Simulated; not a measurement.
The cost of calculations on C3H8Sn

C3H8Sn has 12 atoms, and is taken here with a charge of +1 and with spin multiplicity 2. A run at the CCSD(T)/def2-SVP level (108 basis functions) finished in 7.6 min, on 1 thread of an Arm Neoverse V1. Every run below took under ten minutes.

Neighbour distances: Sn–C 2.16 Å, C–C 1.33 to 1.48 Å, Sn–H 1.71 Å, C–H 1.08 to 1.09 Å. Single points, run with an electronic-structure code. Settings: def2-SVP (108 functions); unrestricted; core potential. Hardware for each run: 1 thread of an Arm Neoverse V1.

Method   Energy (hartree)  Correlation energy (hartree)  Wall time  Notes
PBE      −332.78189        –                             23 s
revPBE   −332.97324        –                             23 s
HF       −331.17524        –                             15 s
MP2      −331.66839        −0.49314                      17 s       7 frozen orbitals
CCSD(T)  −331.75009        −0.57485                      7.6 min    7 frozen orbitals

No ratio to PBE is drawn for MP2 or CCSD(T), because of different settings or searches for a lower state. MP2 gives 86 % of the correlation energy of CCSD(T).

Another geometry was used too. Neighbour distances: Sn–C 2.20 Å, C–C 1.35 to 1.49 Å, Sn–H 1.73 Å, C–H 1.10 to 1.11 Å. Single points, computed with an electronic-structure code. Settings: def2-TZVP (191 functions); unrestricted; no search from other starts; core potential; started from an earlier run. Hardware for each run: 4 threads of an Arm Neoverse V1.

Method     Energy (hartree)  Wall time
PBE-D4     −332.93384        3.0 s
r²SCAN-D4  −333.10837        7.0 s
PBE0-D4    −332.96076        4.9 s

No ratio to PBE-D4 is drawn for r²SCAN-D4 or PBE0-D4, because of a start from an earlier run.

The CCSD(T)/def2-SVP run was launched with:
    dft run run.yaml --threads 1 --pin off --max-ram 2610MiB --events-out events.jsonl --progress --plain --runs-dir runs

Each time is the wall time of a single run on a shared host, where other jobs can slow it. The program was a development build of December 2026, and later builds may differ in speed. Unless noted, its times include a search for a lower state from other starts. Results belong to these settings; their convergence is not shown here.
